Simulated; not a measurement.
# What PBE and PBE0 cost for BAsH3F3

BAsH3F3 has 8 atoms, and is taken here with a charge of −1 and with spin multiplicity 2. A run at the PBE0-D4/def2-mTZVP level (121 basis functions) finished in 9.0 s, on 4 threads of an AMD EPYC 7B13 (Zen 3). Every run below took under a minute.

Neighbour distances: B–F 1.32 Å, As–H 1.52 Å. No bond of normal length joins BF3 and AsH3, which come within 3.12 Å. Single point with forces, computed with an electronic-structure code. Settings: def2-mTZVP (121 functions); unrestricted; density fitting. PBE0-D4 took 9.0 s on 4 threads of an AMD EPYC 7B13 (Zen 3). Result: energy −2561.69797 hartree.

Another geometry was used too. Neighbour distances: B–F 1.34 Å, As–H 1.53 Å. No bond of normal length joins BF3 and AsH3, which come within 2.94 Å. Single point with forces, run with an electronic-structure code. Settings: def2-SVPD (151 functions); unrestricted. PBE-D4 took 23 s on 1 thread of an Arm Neoverse V2. Result: energy −2561.02504 hartree.

The PBE0-D4/def2-mTZVP run was launched with `dft run in.yaml --threads 4 --pin off --events-out ev --progress --plain --max-ram 10444MiB`.

Each time is the wall time of a single run on a host shared with other jobs, which makes it rough. The program was a development build of December 2026, and later builds may differ in speed. Unless noted, its times include a search for a lower state from other starts. Results belong to these settings; their convergence is not shown here.
